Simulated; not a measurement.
CH4GeSi: results and run times by method

CH4GeSi has 7 atoms, and is taken here as neutral and with spin multiplicity 1. A geometry optimisation at the PBE0-D4/def2-TZVP level (140 basis functions) needed 2.1 min, on 2 threads of an Arm Neoverse V2.

Neighbour distances at the start: Ge–Si 2.17 Å, Ge–C 1.98 Å, Si–H 1.53 Å, C–H 1.11 Å. Geometry optimisation, run with an electronic-structure code. Settings: def2-TZVP (140 functions). PBE0-D4 took 2.1 min on 2 threads of an Arm Neoverse V2. Result: energy −2406.52698 hartree, dipole 2.62 D.

Neighbour distances at the start: Ge–Si 1.64 Å, Ge–C 1.91 Å, Si–H 1.48 Å, C–H 1.06 Å. Geometry optimisation, computed with an electronic-structure code. Settings: def2-SVP (84 functions). PBE-D4 took 11 s on 2 threads of an Arm Neoverse V2. Result: energy −2406.02930 hartree, dipole 2.26 D.

The PBE0-D4/def2-TZVP run was launched with:
    dft run in.yaml --threads 2 --pin off --events-out ev --progress --plain --max-ram 4352MiB

Each time is the wall time of a single run on a shared host, where other jobs can slow it. The program was a development build of December 2026, and later builds may differ in speed. Unless noted, its times include a search for a lower state from other starts. Results belong to these settings; their convergence is not shown here.
